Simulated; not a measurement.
# ZrS2: results and run times by method

The system is a crystal of composition ZrS2. A run at the HSE06 level (6 atoms, 2×2×4 k mesh) finished in 47 s, on one NVIDIA H100 GPU and 2 threads of an AMD EPYC 7R13 (Zen 3). Every run below took under a minute.

Cell: 6 atoms, space group P4_2/mnm, edges of 6.112, 6.112 and 3.742 Å, angles of 90°, 23.30 Å³ per atom. Single points with forces and stress, run with an electronic-structure code. Settings: no spin polarisation.
- PBE (plane waves to 420 eV with PAW; 4×4×8 mesh; also bands on a path and fields on a grid): 6.0 s on 2 threads of an AMD EPYC 7R13 (Zen 3); gap 0.48 eV, pressure 0.5 GPa, largest force 0.024 eV/Å
- r²SCAN (plane waves to 500 eV with PAW; 4×4×6 mesh): 5.1 s on 4 threads of an Arm Neoverse V1; gap 0.72 eV, pressure 0.0 GPa, largest force 0.006 eV/Å
- HSE06 (plane waves to 420 eV with PAW; 2×2×4 mesh; also bands on a path and fields on a grid): 47 s on one NVIDIA H100 GPU and 2 threads of an AMD EPYC 7R13 (Zen 3); gap 1.18 eV, pressure −0.6 GPa, largest force 0.114 eV/Å
- PBE0 (plane waves to 420 eV with PAW; 2×2×4 mesh; also bands on a path): 24 s on one NVIDIA H100 GPU and 2 threads of an AMD EPYC 7R13 (Zen 3); gap 1.88 eV, pressure −0.6 GPa, largest force 0.120 eV/Å

No ratio to PBE is drawn for r²SCAN, HSE06 or PBE0, since the runs differ in hardware and settings.

Starting cell: 6 atoms, space group P4_2/mnm, edges of 6.144, 6.144 and 3.728 Å, angles of 90°, 23.46 Å³ per atom. Relaxations of cell and atoms, computed with an electronic-structure code. Settings: a 4×4×6 k mesh; no spin polarisation. Each one ran with 2 threads of an AMD EPYC 7R13 (Zen 3).
- LDA (plane waves to 420 eV with PAW): 9.6 s; relaxed volume 22.17 Å³/atom, gap 0.27 eV
- r²SCAN (plane waves to 500 eV with PAW): 21 s; relaxed volume 23.30 Å³/atom, gap 0.72 eV

No ratio is drawn from the two times, since the runs differ in settings.

The r²SCAN (relaxation) run was launched with `dft run input.yaml --threads 2 --pin off --max-ram 20275MiB --backend cpu --events-out ev --progress --plain --runs-dir out`.

Each time is the wall time of a single run on a shared host, where other jobs can slow it. Other jobs may have used the GPU too. The times of the program are those of a development build of December 2026. Gaps are read on the k mesh, which can miss the band edges. The results hold for the settings shown, and need not be converged.
